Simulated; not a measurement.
# The cost of calculations on GeH6SO

GeH6SO has 9 atoms, and is taken here as neutral and with spin multiplicity 1. A geometry optimisation at the PBE0-D4/def2-SVP level (94 basis functions) finished in 2.0 min, on 2 threads of an Intel Xeon Platinum 8259CL (Cascade Lake). Every run below took under five minutes.

Neighbour distances at the start include: Ge–S 2.24 Å, Ge–O 1.77 Å, Ge–H 1.54 Å, S–H 1.35 Å. No bond of normal length joins GeH4SO and H2, which come within 1.98 Å. Geometry optimisation, run with an electronic-structure code. Settings: def2-SVP (94 functions). PBE0-D4 took 2.0 min on 2 threads of an Intel Xeon Platinum 8259CL (Cascade Lake). Result: energy −2553.10472 hartree, dipole 0.50 D.

Neighbour distances at the start include: Ge–S 2.25 Å, Ge–O 1.78 Å, Ge–H 1.52 to 1.54 Å, S–H 1.35 Å. No bond of normal length joins GeH4SO and H2, which come within 2.61 Å. Geometry optimisation, run with an electronic-structure code. Settings: def2-SVP (94 functions). r²SCAN-D4 took 16 s on 2 threads of an AMD EPYC 9R45 (Zen 5). Result: energy −2553.51581 hartree, dipole 2.00 D.

The PBE0-D4 run was launched with `dft run input.yaml --threads 2 --pin off --max-ram 3072MiB --backend cpu --events-out ev --progress --plain --runs-dir out`.

Times are wall-clock times, each measured once on a shared host, where other jobs can slow it. The program was a development build of December 2026, and later builds may differ in speed. Unless noted, its times include a search for a lower state from other starts. Results belong to these settings; their convergence is not shown here.
